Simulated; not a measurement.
# How long does PBE0 take for SnSi3?

SnSi3 has 4 atoms, and is taken here as neutral and with spin multiplicity 3, which need not be its ground state. A run at the PBE0-D4/def2-TZVPD level (185 basis functions) needed 14 s, on 4 threads of an Arm Neoverse N1. Every run below took under a minute.

Neighbour distances: Sn–Si 2.61 Å, Si–Si 2.31 to 2.39 Å. Single points, computed with an electronic-structure code. Settings: def2-TZVPD (185 functions); unrestricted; no search from other starts; core potential. Hardware for each run: 4 threads of an Arm Neoverse N1.

| Method | Energy (hartree) | Wall time | Notes |
| --- | --- | --- | --- |
| PBE-D4 | −1082.32619 | 6.0 s | started from an earlier run |
| r²SCAN-D4 | −1082.74756 | 17 s | started from an earlier run |
| PBE0-D4 | −1082.39298 | 14 s |  |

No ratio to PBE-D4 is drawn for r²SCAN-D4 or PBE0-D4, because of different settings or a start from an earlier run.

The PBE0-D4 run was launched with `dft run in.yaml --threads 4 --pin off --events-out ev --progress --plain --max-ram 4787MiB`.

Times are wall-clock times, each measured once on a host shared with other jobs, which makes it rough. The program was a development build of December 2026, and later builds may differ in speed. Results belong to these settings; their convergence is not shown here.
